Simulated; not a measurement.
# What PBE and CCSD(T) cost for C3H2F

C3H2F has 6 atoms, and is taken here as neutral and with spin multiplicity 2. A run at the CCSD(T)/def2-TZVPP level (152 basis functions) took 2.0 min, on 2 threads of an Arm Neoverse V1. Every run below took under five minutes.

Neighbour distances: C–C 1.24 to 1.33 Å, F–H 0.92 Å, C–H 1.07 Å. No bond of normal length joins C3H and HF, which come within 2.10 Å. Single points, run with an electronic-structure code. Settings: def2-TZVPP (152 functions); unrestricted. Each run used 2 threads of an Arm Neoverse V1.

| Method | Energy (hartree) | Correlation energy (hartree) | Wall time | Notes |
| --- | --- | --- | --- | --- |
| PBE-D4 | −214.96804 | – | 12 s |  |
| r²SCAN-D4 | −215.09933 | – | 34 s |  |
| B3LYP-D4 | −215.22554 | – | 12 s |  |
| PBE0-D4 | −214.96938 | – | 12 s |  |
| ωB97M-V | −215.14080 | – | 39 s |  |
| CCSD(T) | −214.80760 | −0.71713 | 2.0 min | 4 frozen orbitals |

No ratio to PBE-D4 is drawn for the higher levels, because of different settings or searches for a lower state. ⟨S²⟩ of the unrestricted determinant reaches 1.12, against 0.75 for a pure spin state. The T1 diagnostic reaches 0.048, so coupled cluster is less dependable here than usual.

The CCSD(T) run was launched with `dft run in.yaml --threads 2 --pin off --events-out ev --progress --plain --max-ram 4352MiB`.

Each time is the wall time of a single run on a shared host, where other jobs can slow it. The times of the program are those of a development build of December 2026. Unless noted, its times include a search for a lower state from other starts. Results belong to these settings; their convergence is not shown here.
